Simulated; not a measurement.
# C3H8OSi at 2 levels of theory: results, times and hardware

C3H8OSi (SMILES [SiH3]CC1CO1) has 13 atoms, and is taken here as neutral and with spin multiplicity 1. A geometry optimisation at the B3LYP-D4/STO-3G level (37 basis functions) needed 61 s, on 1 thread of an Intel Xeon at 2.5 GHz (Skylake/Cascade Lake). Every run below took under five minutes.

Neighbour distances at the start include: Si–C 1.84 Å, C–O 1.38 to 1.46 Å, C–C 1.47 to 1.48 Å, Si–H 1.45 to 1.56 Å. Geometry optimisations, computed with an electronic-structure code. Settings: STO-3G (37 functions).
- PBE (unrestricted): 21 s on 1 thread of an Arm Neoverse V2; energy −477.60252 hartree, dipole 1.26 D
- B3LYP-D4 (no search from other starts): 61 s on 1 thread of an Intel Xeon at 2.5 GHz (Skylake/Cascade Lake); energy −478.02258 hartree, dipole 1.40 D

No cost ratio is given, since the runs differ in hardware and settings. A busy host probably lengthened the run of B3LYP-D4.

The B3LYP-D4 run was launched with `dft run input.yaml --threads 1 --pin off --max-ram 2048MiB --backend cpu --events-out ev --progress --plain --runs-dir out`.

Each time is the wall time of a single run on a host shared with other jobs, which makes it rough. The program was a development build of December 2026, and later builds may differ in speed. Unless noted, its times include a search for a lower state from other starts. Results belong to these settings; their convergence is not shown here.
